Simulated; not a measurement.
# How long does CCSD(T) take for C3H2FNO2?

C3H2FNO2 (SMILES Oc1cc(F)no1) has 9 atoms, and is taken here as neutral and with spin multiplicity 1. A run at the CCSD(T)/def2-SVP level (108 basis functions) finished in 14 s, on 2 threads of an Intel Xeon. Every run below took under a minute.

Neighbour distances include: C–F 1.32 Å, N–O 1.41 Å, C–O 1.33 to 1.35 Å, C–N 1.32 Å. Single points, computed with an electronic-structure code. Each one ran with 2 threads of an Intel Xeon.
- MP2 (def2-TZVPP, 245 functions; 7 frozen orbitals): 6.9 s; energy −419.84666 hartree, correlation energy −1.37198 hartree
- CCSD(T) (def2-SVP, 108 functions; 7 frozen orbitals): 14 s; energy −419.11774 hartree, correlation energy −1.14974 hartree

No ratio is drawn from the two times, since the runs differ in settings.

Another geometry was used too. Neighbour distances include: C–F 1.32 Å, N–O 1.36 Å, C–O 1.32 to 1.34 Å, C–N 1.30 Å. Single point, run with an electronic-structure code. Settings: def2-SVP (108 functions); no search from other starts. r²SCAN-D4 took 1.4 s on 2 threads of an Intel Xeon. Result: energy −419.97369 hartree.

The CCSD(T)/def2-SVP run was launched with `dft run input.yaml --threads 2 --pin off --max-ram 4350MiB --events-out events.jsonl --progress --plain --runs-dir runs`.

Times are wall-clock times, each measured once on a shared host, where other jobs can slow it. The times of the program are those of a development build of December 2026. Unless noted, its times include a search for a lower state from other starts. Results belong to these settings; their convergence is not shown here.
